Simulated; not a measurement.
# Timings for C4H6GeOS: r²SCAN, CCSD(T) and more

C4H6GeOS (SMILES Oc1cs[c]([GeH3])c1) has 13 atoms, and is taken here as neutral and with spin multiplicity 1. A run at the CCSD(T)/def2-SVP level (150 basis functions) took 2.0 min, on 2 threads of an Intel Xeon at 2.5 GHz (Skylake/Cascade Lake). Every run below took under five minutes.

Neighbour distances include: Ge–C 1.95 Å, C–S 1.73 to 1.74 Å, C–O 1.36 Å, C–C 1.39 to 1.43 Å. Single points, computed with an electronic-structure code. Hardware for each run: 2 threads of an Intel Xeon at 2.5 GHz (Skylake/Cascade Lake).

| Method | Basis | Energy (hartree) | Correlation energy (hartree) | Wall time | Notes |
| --- | --- | --- | --- | --- | --- |
| MP2 | def2-TZVPP (329 functions) | −2704.10101 | −1.31119 | 44 s | 19 frozen orbitals |
| CCSD(T) | def2-SVP (150 functions) | −2703.27974 | −1.15802 | 2.0 min | 19 frozen orbitals |

No ratio is drawn from the two times, since the runs differ in settings.

Another geometry was used too. Neighbour distances include: Ge–C 1.93 Å, C–S 1.71 to 1.73 Å, C–O 1.36 Å, C–C 1.36 to 1.42 Å. Single point, run with an electronic-structure code. Settings: def2-SVP (150 functions); no search from other starts. r²SCAN-D4 took 7.8 s on 2 threads of an Intel Xeon at 2.5 GHz (Skylake/Cascade Lake). Result: energy −2705.71436 hartree, HOMO–LUMO gap 4.17 eV.

The CCSD(T)/def2-SVP run was launched with `dft run input.yaml --threads 2 --pin off --max-ram 5220MiB --events-out events.jsonl --progress --plain --runs-dir runs`.

Times are wall-clock times, each measured once on a shared host, where other jobs can slow it. The times of the program are those of a development build of December 2026. Unless noted, its times include a search for a lower state from other starts. The results hold for the settings shown, and need not be converged.
